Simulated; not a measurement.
# C3H8BFGe at 2 levels of theory: results, times and hardware

C3H8BFGe (SMILES C=C(C)[B](F)[GeH3]) has 14 atoms, and is taken here as neutral and with spin multiplicity 3, which need not be its ground state. A run at the PBE0/def2-SVPD level (205 basis functions) needed 4.5 s, on 4 threads of an AMD EPYC 9R45 (Zen 5). Every run below took under ten seconds.

Neighbour distances include: B–Ge 2.10 Å, B–F 1.33 Å, C–C 1.35 to 1.51 Å, B–C 1.56 Å. Single point, computed with an electronic-structure code. Settings: def2-SVPD (205 functions); unrestricted. PBE0 took 4.5 s on 4 threads of an AMD EPYC 9R45 (Zen 5). Result: energy −2319.75918 hartree.

Another geometry was used too. Neighbour distances include: B–Ge 2.03 Å, B–F 1.32 Å, C–C 1.34 to 1.50 Å, B–C 1.56 Å. Single point, run with an electronic-structure code. Settings: def2-SVP (142 functions); unrestricted; no search from other starts. r²SCAN-D4 took 1.6 s on 4 threads of an AMD EPYC 9R45 (Zen 5). Result: energy −2320.14281 hartree.

The PBE0/def2-SVPD run was launched with `dft run input.yaml --threads 4 --pin off --max-ram 7830MiB --events-out events.jsonl --progress --plain --runs-dir runs`.

Each time is the wall time of a single run on a host shared with other jobs, which makes it rough. The times of the program are those of a development build of December 2026. Unless noted, its times include a search for a lower state from other starts. The results hold for the settings shown, and need not be converged.
